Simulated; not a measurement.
# The cost of calculations on AlGeH2

AlGeH2 has 4 atoms, and is taken here as neutral and with spin multiplicity 2. A run at the BCCD(T)/6-31G level (46 basis functions) took 28 s, on 1 thread of an Arm Neoverse V1. Every run below took under a minute.

Neighbour distances: Al–Ge 2.59 Å, Ge–H 1.72 Å, Al–H 1.62 to 1.82 Å. Single points, computed with an electronic-structure code. Each run used 1 thread of an Arm Neoverse V1.

| Method | Basis | Energy (hartree) | Correlation energy (hartree) | Wall time | Notes |
| --- | --- | --- | --- | --- | --- |
| LDA | cc-pVDZ (55 functions) | −2316.24051 | – | 9.5 s | unrestricted |
| PBE | cc-pVDZ (55 functions) | −2320.02900 | – | 19 s | unrestricted |
| r²SCAN | cc-pVDZ (55 functions) | −2320.44501 | – | 27 s | unrestricted |
| HF | cc-pVDZ (55 functions) | −2318.31976 | – | 4.2 s | unrestricted |
| B3LYP | cc-pVDZ (55 functions) | −2320.55002 | – | 9.0 s | unrestricted |
| PBE0 | cc-pVDZ (55 functions) | −2320.10522 | – | 8.5 s | unrestricted |
| ωB97M-V | cc-pVDZ (55 functions) | −2320.33606 | – | 42 s | unrestricted |
| B2PLYP | cc-pVDZ (55 functions) | −2319.93494 | – | 11 s | 19 frozen orbitals; unrestricted |
| RPA@PBE | cc-pVDZ (55 functions) | −2318.55879 | −0.27147 | 20 s | 19 frozen orbitals; unrestricted |
| BCCD(T) | 6-31G (46 functions) | −2318.17845 | −0.24598 | 28 s | 14 frozen orbitals; restricted open-shell |

No ratio to PBE/cc-pVDZ is drawn for the higher levels, because of different settings or searches for a lower state. ⟨S²⟩ of the unrestricted determinant reaches 1.79, against 0.75 for a pure spin state.

The BCCD(T)/6-31G run was launched with `dft run in.yaml --threads 1 --pin off --events-out ev --progress --plain --max-ram 2393MiB`.

Each time is the wall time of a single run on a shared host, where other jobs can slow it. The program was a development build of December 2026, and later builds may differ in speed. Unless noted, its times include a search for a lower state from other starts. The results hold for the settings shown, and need not be converged.
